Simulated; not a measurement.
# Timings for Hf31ZnO64: PBEsol and HSE06

The system is a supercell of composition Hf31ZnO64 with a charge of +1 per cell. A run at the HSE06 level (96 atoms, 1×1×1 shifted k mesh) finished in 3.4 min, on one NVIDIA GB300 GPU and 8 threads of an Arm Neoverse V2. Every run below took under five minutes.

Cell: 96 atoms, edges of 10.192, 10.353 and 10.541 Å, angles of 90°, 99.6° and 90°, 11.42 Å³ per atom. Single point with forces, populations and analysis of states, computed with an electronic-structure code. Settings: plane waves to 420 eV with PAW; a 1×1×1 shifted k mesh; spin-polarised; symmetry off; total moment held. HSE06 took 3.4 min on one NVIDIA GB300 GPU and 8 threads of an Arm Neoverse V2. Result: gap 0.53 eV, largest force 1.960 eV/Å, net moment 1.00 μB.

At one k point in this cell, the results of HSE06 may be off. The forces show that the atoms are well away from equilibrium.

Starting cell: 96 atoms, edges of 10.192, 10.353 and 10.541 Å, angles of 90°, 99.6° and 90°, 11.42 Å³ per atom. Its atoms' positions may differ from those above. Relaxation of the atoms, run with an electronic-structure code. Further output: populations. Settings: plane waves to 420 eV with PAW; a 1×1×1 shifted k mesh; spin-polarised; symmetry off. PBEsol took 15 s on one NVIDIA GB200 GPU and 8 threads of an Arm Neoverse V2. Result: gap 0.11 eV, net moment 2.99 μB.

The HSE06 run was launched with `dft run in.yaml --threads 8 --pin off --max-ram 118750MiB --runs-dir r --events-out ev --progress --plain --backend cuda --devices 0,`.

Each time is the wall time of a single run on a shared host, where other jobs can slow it. Other jobs may have used the GPU too. The times of the program are those of a development build of December 2026. With spin, its times can include a search for a lower state. Gaps lie between the cell's highest filled and lowest empty level on the k mesh. Results belong to these settings; their convergence is not shown here.
